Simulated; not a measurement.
# Timings for C5H6F2OS: r²SCAN, CCSD(T) and more

C5H6F2OS (SMILES FC1(F)OCC12CSC2) has 15 atoms, and is taken here as neutral and with spin multiplicity 1. A run at the CCSD(T)/def2-SVP level (160 basis functions) took 78 s, on 4 threads of an Arm Neoverse V1.

Neighbour distances include: C–S 1.86 Å, C–F 1.36 Å, C–O 1.39 to 1.46 Å, C–C 1.54 Å. Single points, computed with an electronic-structure code. Each run used 4 threads of an Arm Neoverse V1.

| Method | Basis | Energy (hartree) | Correlation energy (hartree) | Wall time | Notes |
| --- | --- | --- | --- | --- | --- |
| MP2 | def2-TZVPP (374 functions) | −865.97305 | −1.71787 | 16 s | 13 frozen orbitals |
| CCSD(T) | def2-SVP (160 functions) | −865.01456 | −1.45242 | 78 s | 13 frozen orbitals |

No cost ratio is given, since the runs differ in settings.

Another geometry was used too. Neighbour distances include: C–S 1.83 Å, C–F 1.35 Å, C–O 1.37 to 1.44 Å, C–C 1.52 to 1.54 Å. Single point, run with an electronic-structure code. Settings: def2-SVP (160 functions); no search from other starts. r²SCAN-D4 took 2.7 s on 4 threads of an Arm Neoverse V1. Result: energy −866.46568 hartree.

The CCSD(T)/def2-SVP run was launched with `dft run input.yaml --threads 4 --pin off --max-ram 7830MiB --events-out events.jsonl --progress --plain --runs-dir runs`.

Each time is the wall time of a single run on a shared host, where other jobs can slow it. The program was a development build of December 2026, and later builds may differ in speed. Unless noted, its times include a search for a lower state from other starts. Results belong to these settings; their convergence is not shown here.
